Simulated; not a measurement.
How long does CCSD(T) take for C3H9GaGe?

C3H9GaGe has 14 atoms, and is taken here with a charge of +1 and with spin multiplicity 2. A run at the CCSD(T)/def2-TZVPP level (315 basis functions) finished in 36 s, on one NVIDIA H100 GPU and 2 threads of an AMD EPYC 7R13 (Zen 3). Every run below took under a minute.

Neighbour distances include: Ge–C 1.97 to 1.99 Å, Ga–C 1.95 Å, C–C 1.55 Å, Ge–H 1.54 to 1.55 Å. Single points, computed with an electronic-structure code. Settings: unrestricted. Each one ran with one NVIDIA H100 GPU and 2 threads of an AMD EPYC 7R13 (Zen 3).

Method     Basis                       Energy (hartree)  Correlation energy (hartree)  Wall time  Notes
PBE-D4     def2-TZVPP (315 functions)  −4120.49199       –                             4.2 s
r²SCAN-D4  def2-TZVPP (315 functions)  −4121.16886       –                             5.5 s
B3LYP-D4   def2-TZVPP (315 functions)  −4121.37745       –                             2.9 s
PBE0-D4    def2-TZVPP (315 functions)  −4120.60360       –                             2.9 s
ωB97M-V    def2-TZVPP (315 functions)  −4120.95542       –                             5.5 s
B2PLYP     def2-TZVPP (315 functions)  −4120.39971       –                             8.0 s      21 frozen orbitals
MP2        def2-QZVPP (619 functions)  −4118.74404       −1.50855                      15 s       21 frozen orbitals
CCSD(T)    def2-TZVPP (315 functions)  −4118.20208       −1.05508                      36 s       21 frozen orbitals

No ratio to PBE-D4/def2-TZVPP is drawn for the higher levels, because of different settings or searches for a lower state.

The CCSD(T)/def2-TZVPP run was launched with:
    dft run in.yaml --threads 2 --pin off --events-out ev --progress --plain --max-ram 22528MiB --backend cuda --devices 0, --max-vram 18GiB

Each time is the wall time of a single run on a host shared with other jobs, which makes it rough. Other jobs may have used the GPU too. The times of the program are those of a development build of December 2026. Unless noted, its times include a search for a lower state from other starts. The results hold for the settings shown, and need not be converged.
